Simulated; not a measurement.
# What r²SCAN and CCSD(T) cost for C3H5BrCl2

C3H5BrCl2 (SMILES CC(Cl)(Cl)CBr) has 11 atoms, and is taken here as neutral and with spin multiplicity 1. A run at the CCSD(T)/def2-SVP level (135 basis functions) finished in 24 s, on 4 threads of an Arm Neoverse V1. Every run below took under a minute.

Neighbour distances: C–Br 1.96 Å, C–Cl 1.81 to 1.83 Å, C–C 1.52 to 1.53 Å, C–H 1.10 Å. Single points, run with an electronic-structure code. Hardware for each run: 4 threads of an Arm Neoverse V1.

| Method | Basis | Energy (hartree) | Correlation energy (hartree) | Wall time | Notes |
| --- | --- | --- | --- | --- | --- |
| MP2 | def2-TZVPP (295 functions) | −3609.17333 | −1.17975 | 8.7 s | 22 frozen orbitals |
| CCSD(T) | def2-SVP (135 functions) | −3608.24374 | −1.01267 | 24 s | 22 frozen orbitals |

No cost ratio is given, since the runs differ in settings.

Another geometry was used too. Neighbour distances: C–Br 1.94 Å, C–Cl 1.79 to 1.80 Å, C–C 1.51 to 1.52 Å, C–H 1.09 Å. Single point, computed with an electronic-structure code. Settings: def2-SVP (135 functions); no search from other starts. r²SCAN-D4 took 2.0 s on 4 threads of an Arm Neoverse V1. Result: energy −3611.06853 hartree.

The CCSD(T)/def2-SVP run was launched with `dft run input.yaml --threads 4 --pin off --max-ram 7830MiB --events-out events.jsonl --progress --plain --runs-dir runs`.

Each time is the wall time of a single run on a shared host, where other jobs can slow it. The times of the program are those of a development build of December 2026. Unless noted, its times include a search for a lower state from other starts. The results hold for the settings shown, and need not be converged.
